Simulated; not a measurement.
How long does r²SCAN take for C6H9N?

C6H9N (SMILES CC1=CC(C=N)C1) has 16 atoms, and is taken here as neutral and with spin multiplicity 1. A run at the r²SCAN-D4/def2-SVP level (143 basis functions) needed 2.3 s, on 2 threads of an Intel Xeon Platinum 8488C (Sapphire Rapids). Every run below took under ten seconds.

Neighbour distances: C–N 1.25 Å, C–C 1.33 to 1.56 Å, N–H 1.02 Å, C–H 1.07 to 1.09 Å. Single points, computed with an electronic-structure code. Each run used 2 threads of an Intel Xeon Platinum 8488C (Sapphire Rapids).

Method     Basis                     Energy (hartree)  Wall time  Notes
r²SCAN-D4  def2-SVP (143 functions)  −288.34495        2.3 s      no search from other starts
HF         STO-3G (44 functions)     −283.31413        0.28 s

No cost ratio is given, since the runs differ in settings.

The r²SCAN-D4/def2-SVP run was launched with:
    dft run input.yaml --threads 2 --pin off --max-ram 5220MiB --events-out events.jsonl --progress --plain --runs-dir runs

Times are wall-clock times, each measured once on a host shared with other jobs, which makes it rough. The times of the program are those of a development build of December 2026. Unless noted, its times include a search for a lower state from other starts. Results belong to these settings; their convergence is not shown here.
